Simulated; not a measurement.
B2O: results and run times by method

B2O has 3 atoms, and is taken here as neutral and with spin multiplicity 3, which need not be its ground state. A run at the CCSDT(Q)/cc-pVDZ level (42 basis functions) finished in 25 s, on 1 thread of an Intel Xeon 6975P-C (Granite Rapids). Every run below took under a minute.

Neighbour distances: B–O 1.30 to 1.33 Å. Single points, computed with an electronic-structure code. Hardware for each run: 1 thread of an Intel Xeon 6975P-C (Granite Rapids).

Method         Basis                   Energy (hartree)  Correlation energy (hartree)  Wall time  Notes
PBE            cc-pVDZ (42 functions)  −124.58203        –                             2.1 s      unrestricted
B97M-V         cc-pVDZ (42 functions)  −124.73816        –                             6.5 s      unrestricted
r²SCAN         cc-pVDZ (42 functions)  −124.67184        –                             3.8 s      unrestricted
HF             cc-pVDZ (42 functions)  −124.09975        –                             0.45 s     unrestricted
B3LYP          cc-pVDZ (42 functions)  −124.74367        –                             1.1 s      unrestricted
PBE0           cc-pVDZ (42 functions)  −124.58358        –                             0.69 s     unrestricted
ωB97M-V        cc-pVDZ (42 functions)  −124.69603        –                             1.8 s      unrestricted
B2PLYP         cc-pVDZ (42 functions)  −124.61802        –                             1.1 s      3 frozen orbitals; unrestricted
MP2            cc-pVDZ (42 functions)  −124.36831        −0.26856                      0.87 s     3 frozen orbitals; unrestricted
RPA@PBE        cc-pVDZ (42 functions)  −124.54082        −0.52822                      2.9 s      3 frozen orbitals; unrestricted
MRCISD+Q(4,8)  STO-3G (15 functions)   −122.52822        –                             0.96 s     frozen core; restricted open-shell
CCSD(T)        cc-pVDZ (42 functions)  −124.40059        −0.30084                      4.1 s      3 frozen orbitals; unrestricted
CCSDT(Q)       cc-pVDZ (42 functions)  −124.40744        −0.30769                      25 s       3 frozen orbitals; unrestricted

No ratio to PBE/cc-pVDZ is drawn for the higher levels, because of different settings or searches for a lower state. CCSDT(Q)/cc-pVDZ lies 6.85 millihartree below CCSD(T)/cc-pVDZ. The T1 diagnostic reaches 0.076, so coupled cluster is less dependable here than usual.

The CCSDT(Q)/cc-pVDZ run was launched with:
    dft run in.yaml --threads 1 --pin off --events-out ev --progress --plain --max-ram 2393MiB

Times are wall-clock times, each measured once on a host shared with other jobs, which makes it rough. The times of the program are those of a development build of December 2026. Unless noted, its times include a search for a lower state from other starts. The results hold for the settings shown, and need not be converged.
